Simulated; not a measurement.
# How long does CCSD(T) take for CHOS?

CHOS has 4 atoms, and is taken here as neutral and with spin multiplicity 2. A run at the CCSD(T)/def2-TZVPP level (118 basis functions) needed 43 s, on 2 threads of an Arm Neoverse V1. Every run below took under a minute.

Neighbour distances: S–O 1.67 Å, C–O 1.22 Å, C–H 1.11 Å. Single points, run with an electronic-structure code. Settings: def2-TZVPP (118 functions); unrestricted. Hardware for each run: 2 threads of an Arm Neoverse V1.
- PBE-D4: 2.8 s; energy −511.72373 hartree
- r²SCAN-D4: 8.0 s; energy −511.92074 hartree
- B3LYP-D4: 3.5 s; energy −512.03080 hartree
- PBE0-D4: 3.7 s; energy −511.73731 hartree
- ωB97M-V: 23 s; energy −511.94183 hartree
- CCSD(T) (7 frozen orbitals): 43 s; energy −511.30814 hartree, correlation energy −0.58357 hartree

No ratio to PBE-D4 is drawn for the higher levels, because of different settings or searches for a lower state. ⟨S²⟩ of the unrestricted determinant reaches 1.21, against 0.75 for a pure spin state. The T1 diagnostic reaches 0.066, so coupled cluster is less dependable here than usual.

The CCSD(T) run was launched with `dft run in.yaml --threads 2 --pin off --events-out ev --progress --plain --max-ram 4352MiB`.

Each time is the wall time of a single run on a shared host, where other jobs can slow it. The program was a development build of December 2026, and later builds may differ in speed. Unless noted, its times include a search for a lower state from other starts. The results hold for the settings shown, and need not be converged.
